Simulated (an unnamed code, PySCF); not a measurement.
The cost of calculations on C3H7BrSi2

C3H7BrSi2 (SMILES C#C[SiH](Br)[SiH2]C) has 13 atoms, and is taken here as neutral and with spin multiplicity 1.

Neighbour distances include: Si–Br 2.26 Å, Si–Si 2.32 Å, Si–C 1.85 to 1.90 Å, C–C 1.20 Å. Single points, run with the unnamed code. Each one ran with 4 threads of an Arm Neoverse V1.

Method     Basis                     Energy (hartree)  Wall time  Notes
r²SCAN-D4  def2-SVP (145 functions)  −3270.94728       2.3 s      no search from other starts
HF         STO-3G (58 functions)     −3232.17779       0.26 s

No cost ratio is given, since the runs differ in settings.

Neighbour distances include: Si–Br 2.26 Å, Si–Si 2.32 Å, Si–C 1.85 to 1.90 Å, C–C 1.20 Å. NMR calculation with field gradients, computed with PySCF 2.14.0 (with in-house routines). Settings: pcSseg-1 (175 functions); density fitting; PBE0. Result: mean C shielding 125.4 ppm, mean H shielding 29.22 ppm, HOMO–LUMO gap 6.81 eV.

The r²SCAN-D4/def2-SVP run was launched with:
    dft run input.yaml --threads 4 --pin off --max-ram 7830MiB --events-out events.jsonl --progress --plain --runs-dir runs

Each time is the wall time of a single run on a host shared with other jobs, which makes it rough. The unnamed code was a development build of December 2026, and later builds may differ in speed. Unless noted, its times include a search for a lower state from other starts. Results belong to these settings; their convergence is not shown here.
